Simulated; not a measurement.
# CH4BBr: results and run times by method

CH4BBr has 7 atoms, and is taken here as neutral and with spin multiplicity 1. A run at the CCSD(T)/def2-TZVPP level (166 basis functions) took 18 s, on 2 threads of an Intel Xeon 6975P-C (Granite Rapids).

Neighbour distances: B–Br 1.91 Å, B–C 1.55 Å, C–H 1.09 to 1.10 Å, B–H 1.19 Å. Single points, computed with an electronic-structure code. Hardware for each run: 2 threads of an Intel Xeon 6975P-C (Granite Rapids).

| Method | Basis | Energy (hartree) | Correlation energy (hartree) | HOMO–LUMO gap (eV) | Wall time | Notes |
| --- | --- | --- | --- | --- | --- | --- |
| LDA | def2-TZVPP (166 functions) | −2635.32989 | – | – | 0.80 s |  |
| PBE-D4 | def2-TZVPP (166 functions) | −2639.08429 | – | – | 1.1 s |  |
| B97M-V | def2-TZVPP (166 functions) | −2639.12404 | – | – | 5.5 s |  |
| r²SCAN-D4 | def2-TZVPP (166 functions) | −2639.51460 | – | – | 1.9 s |  |
| HF | STO-3G (32 functions) | −2608.81152 | – | – | 0.10 s |  |
| B3LYP-D4 | def2-TZVPP (166 functions) | −2639.61830 | – | – | 2.2 s |  |
| PBE0-D4 | def2-TZVPP (166 functions) | −2639.19048 | – | 6.63 | 1.8 s |  |
| ωB97M-V | def2-TZVPP (166 functions) | −2639.38634 | – | – | 5.5 s |  |
| PBE-QIDH | def2-TZVPP (166 functions) | −2638.86982 | – | – | 3.6 s | 11 frozen orbitals |
| MP2 | def2-QZVPP (323 functions) | −2638.30103 | −0.89108 | – | 13 s | 11 frozen orbitals |
| RPA@PBE | def2-TZVPP (166 functions) | −2638.22966 | −0.90596 | – | 2.7 s | 11 frozen orbitals |
| CCSD(T) | def2-TZVPP (166 functions) | −2637.96314 | −0.60554 | – | 18 s | 11 frozen orbitals |

On like hardware and at like settings, PBE-QIDH/def2-TZVPP took about 3.1 times as long as PBE-D4/def2-TZVPP, RPA@PBE/def2-TZVPP about 2.3 times and CCSD(T)/def2-TZVPP about 15 times. No ratio to PBE-D4/def2-TZVPP is drawn for MP2/def2-QZVPP, since the runs differ in settings.

The CCSD(T)/def2-TZVPP run was launched with `dft run in.yaml --threads 2 --pin off --events-out ev --progress --plain --max-ram 4352MiB`.

Times are wall-clock times, each measured once on a host shared with other jobs, which makes it rough. The times of the program are those of a development build of December 2026. Unless noted, its times include a search for a lower state from other starts. Results belong to these settings; their convergence is not shown here.
